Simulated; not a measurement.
# What PBEsol and HSE06 cost for Li31BF32

The system is a supercell of composition Li31BF32 with a charge of −1 per cell. A run at the HSE06 level (64 atoms, 1×1×1 shifted k mesh) took 3.1 min, on 7 threads of an Arm Neoverse V2.

Cell: 64 atoms, edges of 8.015 Å, angles of 90°, 8.05 Å³ per atom. Single point with forces, populations and analysis of states, computed with an electronic-structure code. Settings: plane waves to 420 eV with PAW; a 1×1×1 shifted k mesh; spin-polarised; symmetry off. HSE06 took 3.1 min on 7 threads of an Arm Neoverse V2. Result: gap 3.34 eV, largest force 0.146 eV/Å, net moment 1.00 μB.

Starting cell: 64 atoms, edges of 8.015 Å, angles of 90°, 8.05 Å³ per atom. Its atoms' positions may differ from those above. Relaxation of the atoms, run with an electronic-structure code. Further output: populations. Settings: plane waves to 420 eV with PAW; a 1×1×1 shifted k mesh; spin-polarised; symmetry off. PBEsol took 99 s on 7 threads of an Arm Neoverse V2. Result: gap 1.54 eV, net moment 1.00 μB.

The HSE06 run was launched with `dft run in.yaml --threads 7 --pin off --max-ram 13300MiB --runs-dir r --events-out ev --progress --plain`.

Times are wall-clock times, each measured once on a host shared with other jobs, which makes it rough. The times of the program are those of a development build of December 2026. With spin, its times can include a search for a lower state. Gaps lie between the cell's highest filled and lowest empty level on the k mesh. The 1×1×1 mesh is coarse, and a denser one would cost more. Results belong to these settings; their convergence is not shown here.
